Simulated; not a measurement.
The cost of calculations on Li2Si4

Li2Si4 has 6 atoms, and is taken here with a charge of −1 and with spin multiplicity 2. A run at the PBE0-D4/def2-TZVPD level (206 basis functions) finished in 18 s, on 4 threads of an Arm Neoverse N1, building on an earlier run. Every run below took under a minute.

Neighbour distances: Si–Si 2.27 to 2.45 Å, Li–Si 2.44 to 2.50 Å. Single points, computed with an electronic-structure code. Settings: def2-TZVPD (206 functions); unrestricted; no search from other starts; started from an earlier run. Each run used 4 threads of an Arm Neoverse N1.

Method     Energy (hartree)  Wall time
PBE-D4     −1172.46614       9.5 s
r²SCAN-D4  −1172.95640       25 s
PBE0-D4    −1172.55764       18 s

No ratio to PBE-D4 is drawn for r²SCAN-D4 or PBE0-D4, because of a start from an earlier run. The highest filled level lies above zero in at least one run, where the extra charge is then held only by the finite basis.

The PBE0-D4 run was launched with:
    dft run in.yaml --threads 4 --pin off --events-out ev --progress --plain --max-ram 3916MiB

Times are wall-clock times, each measured once on a host shared with other jobs, which makes it rough. The times of the program are those of a development build of December 2026. Results belong to these settings; their convergence is not shown here.
